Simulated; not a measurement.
# Timings for CH10AlNSi: r²SCAN, MP2 and more

CH10AlNSi (SMILES [NH3+][AlH2-][CH2][SiH3]) has 14 atoms, and is taken here as neutral and with spin multiplicity 1. A run at the MP2/def2-TZVPP level (286 basis functions) took 6.9 s, on 2 threads of an Intel Xeon 6975P-C (Granite Rapids). Every run below took under ten seconds.

Neighbour distances include: Si–C 1.86 Å, Al–N 2.08 Å, Al–C 2.00 Å, Si–H 1.50 to 1.51 Å. Single points, computed with an electronic-structure code. Each run used 2 threads of an Intel Xeon 6975P-C (Granite Rapids).
- MP2 (def2-TZVPP, 286 functions; 12 frozen orbitals): 6.9 s; energy −629.71419 hartree, correlation energy −0.63658 hartree
- CCSD(T) (def2-SVP, 114 functions; 12 frozen orbitals): 6.0 s; energy −629.37425 hartree, correlation energy −0.59428 hartree

No ratio is drawn from the two times, since the runs differ in settings.

Another geometry was used too. Neighbour distances include: Si–C 1.90 Å, Al–N 2.07 Å, Al–C 2.00 Å, Si–H 1.47 Å. Single point, computed with an electronic-structure code. Settings: def2-SVP (114 functions); no search from other starts. r²SCAN-D4 took 1.1 s on 2 threads of an Intel Xeon 6975P-C (Granite Rapids). Result: energy −630.46165 hartree, HOMO–LUMO gap 6.14 eV.

The MP2/def2-TZVPP run was launched with `dft run input.yaml --threads 2 --pin off --max-ram 4350MiB --events-out events.jsonl --progress --plain --runs-dir runs`.

Times are wall-clock times, each measured once on a shared host, where other jobs can slow it. The program was a development build of December 2026, and later builds may differ in speed. Unless noted, its times include a search for a lower state from other starts. Results belong to these settings; their convergence is not shown here.
